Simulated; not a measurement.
# Timings for CH8BNSn: LDA, CCSD(T) and more

CH8BNSn (SMILES CN[BH][SnH3]) has 12 atoms, and is taken here as neutral and with spin multiplicity 1. A run at the CCSD(T)/def2-TZVPP level (255 basis functions) finished in 3.6 min, on 4 threads of an Arm Neoverse V2. Every run below took under five minutes.

Neighbour distances include: B–Sn 2.25 Å, C–N 1.45 Å, B–N 1.38 Å, Sn–H 1.71 to 1.72 Å. Single points, run with an electronic-structure code. Settings: core potential. Each one ran with 4 threads of an Arm Neoverse V2.

| Method | Basis | Energy (hartree) | Correlation energy (hartree) | HOMO–LUMO gap (eV) | Dipole (D) | Wall time | Notes |
| --- | --- | --- | --- | --- | --- | --- | --- |
| LDA | def2-TZVPP (255 functions) | −335.37508 | – | 4.77 | – | 1.2 s |  |
| revPBE-D4 | def2-TZVPP (255 functions) | −336.89912 | – | 4.89 | – | 2.2 s |  |
| B97M-V | def2-TZVPP (255 functions) | −336.87582 | – | 5.34 | – | 10 s |  |
| r²SCAN-D4 | def2-TZVPP (255 functions) | −336.87314 | – | 5.34 | 3.24 | 4.8 s | also forces |
| HSE06-D4 | def2-TZVPP (255 functions) | −336.71681 | – | 6.09 | – | 3.1 s |  |
| LC-ωPBE | def2-TZVPP (255 functions) | −336.83067 | – | 11.64 | – | 2.6 s |  |
| PBE0-D4 | def2-TZVPP (255 functions) | −336.72703 | – | 6.86 | – | 2.8 s |  |
| B2PLYP | def2-TZVPP (255 functions) | −336.54393 | – | – | – | 5.5 s | 7 frozen orbitals |
| MP2 | def2-QZVPP (493 functions) | −336.14309 | −1.07711 | – | – | 23 s | 7 frozen orbitals |
| RPA@PBE | def2-TZVPP (255 functions) | −336.35682 | −1.34997 | – | – | 6.5 s | 7 frozen orbitals |
| CCSD(T) | def2-TZVPP (255 functions) | −335.96078 | −0.90244 | – | – | 3.6 min | 7 frozen orbitals |

On like hardware and at like settings, B2PLYP/def2-TZVPP took about 4.4 times as long as LDA/def2-TZVPP, RPA@PBE/def2-TZVPP about 5.2 times and CCSD(T)/def2-TZVPP about 170 times. No ratio to LDA/def2-TZVPP is drawn for r²SCAN-D4/def2-TZVPP or MP2/def2-QZVPP, since the runs differ in settings.

The CCSD(T)/def2-TZVPP run was launched with `dft run in.yaml --threads 4 --pin off --events-out ev --progress --plain --max-ram 10444MiB`.

Each time is the wall time of a single run on a host shared with other jobs, which makes it rough. The times of the program are those of a development build of December 2026. Unless noted, its times include a search for a lower state from other starts. The results hold for the settings shown, and need not be converged.
